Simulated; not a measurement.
How long does CCSD(T) take for C2H6OS?

C2H6OS has 10 atoms, and is taken here with a charge of +1 and with spin multiplicity 2. A run at the CCSD(T)/def2-TZVPP level (219 basis functions) finished in 8.0 s, on one NVIDIA H100 GPU and 2 threads of an AMD EPYC 7R13 (Zen 3). Every run below took under a minute.

Neighbour distances: S–O 1.48 Å, C–S 1.80 Å, C–H 1.09 Å. Single points, computed with an electronic-structure code. Settings: def2-SVP (90 functions); unrestricted. Each one ran with 1 thread of an Intel Xeon 6975P-C (Granite Rapids).

Method    Energy (hartree)  Correlation energy (hartree)  Wall time  Notes
PBE       −552.26192        –                             6.9 s
revPBE    −552.50679        –                             6.9 s
r²SCAN    −552.50615        –                             11 s
HF        −551.02467        –                             5.1 s
B3LYP     −552.63484        –                             7.8 s
HSE06     −552.28730        –                             8.4 s
PBE0      −552.30254        –                             8.4 s
PBE-QIDH  −552.12865        –                             13 s       8 frozen orbitals
MP2       −551.59069        −0.56602                      4.2 s      8 frozen orbitals
RPA@PBE   −551.95034        −0.98186                      12 s       8 frozen orbitals
CCSD(T)   −551.66908        −0.64441                      56 s       8 frozen orbitals

No ratio to PBE is drawn for the higher levels, because of different settings or searches for a lower state. MP2 gives 88 % of the correlation energy of CCSD(T).

Neighbour distances: S–O 1.48 Å, C–S 1.80 Å, C–H 1.09 Å. Single points, run with an electronic-structure code. Settings: unrestricted.

Method   Basis                       Energy (hartree)  Correlation energy (hartree)  Wall time  Hardware                                            Notes
PBE-D4   def2-TZVPP (219 functions)  −552.61343        –                             4.4 s      2 threads, AMD EPYC 7R13 (Zen 3)
MP2      def2-QZVPP (421 functions)  −552.16460        −0.77025                      6.5 s      1 × NVIDIA H100 + 2 threads, AMD EPYC 7R13 (Zen 3)  8 frozen orbitals
CCSD(T)  def2-TZVPP (219 functions)  −552.17731        −0.80271                      8.0 s      1 × NVIDIA H100 + 2 threads, AMD EPYC 7R13 (Zen 3)  8 frozen orbitals

No ratio to PBE-D4/def2-TZVPP is drawn for MP2/def2-QZVPP or CCSD(T)/def2-TZVPP, since the runs differ in hardware and settings.

The CCSD(T)/def2-TZVPP run was launched with:
    dft run in.yaml --threads 2 --pin off --events-out ev --progress --plain --max-ram 22528MiB --backend cuda --devices 0, --max-vram 18GiB

Times are wall-clock times, each measured once on a shared host, where other jobs can slow it. Other jobs may have used the GPU too. The program was a development build of December 2026, and later builds may differ in speed. Unless noted, its times include a search for a lower state from other starts. The results hold for the settings shown, and need not be converged.
